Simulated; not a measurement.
# ZrH4O2ClF: results and run times by method

ZrH4O2ClF has 9 atoms, and is taken here as neutral and with spin multiplicity 1. A geometry optimisation at the PBE0-D4/def2-SVP level (111 basis functions) finished in 6.5 s, on 2 threads of an AMD EPYC 9R45 (Zen 5). Every run below took under a minute.

Neighbour distances at the start include: Zr–Cl 2.37 Å, Zr–F 1.95 Å, Zr–O 1.89 to 1.90 Å, O–H 0.96 Å. No bond of normal length joins ZrH2O2ClF and H2, which come within 2.13 Å. Geometry optimisation, computed with an electronic-structure code. Settings: def2-SVP (111 functions); core potential. PBE0-D4 took 6.5 s on 2 threads of an AMD EPYC 9R45 (Zen 5). Result: energy −759.46448 hartree, dipole 3.74 D.

Neighbour distances at the start include: Zr–Cl 2.37 Å, Zr–F 1.95 Å, Zr–O 1.90 to 1.91 Å, O–H 0.96 Å. No bond of normal length joins ZrH2O2ClF and H2, which come within 2.13 Å. Geometry optimisation, computed with an electronic-structure code. Settings: def2-SVP (111 functions); core potential. r²SCAN-D4 took 29 s on 4 threads of an Arm Neoverse V1. Result: energy −759.76734 hartree, dipole 3.70 D.

The PBE0-D4 run was launched with `dft run input.yaml --threads 2 --pin off --max-ram 3072MiB --backend cpu --events-out ev --progress --plain --runs-dir out`.

Times are wall-clock times, each measured once on a shared host, where other jobs can slow it. The times of the program are those of a development build of December 2026. Unless noted, its times include a search for a lower state from other starts. Results belong to these settings; their convergence is not shown here.
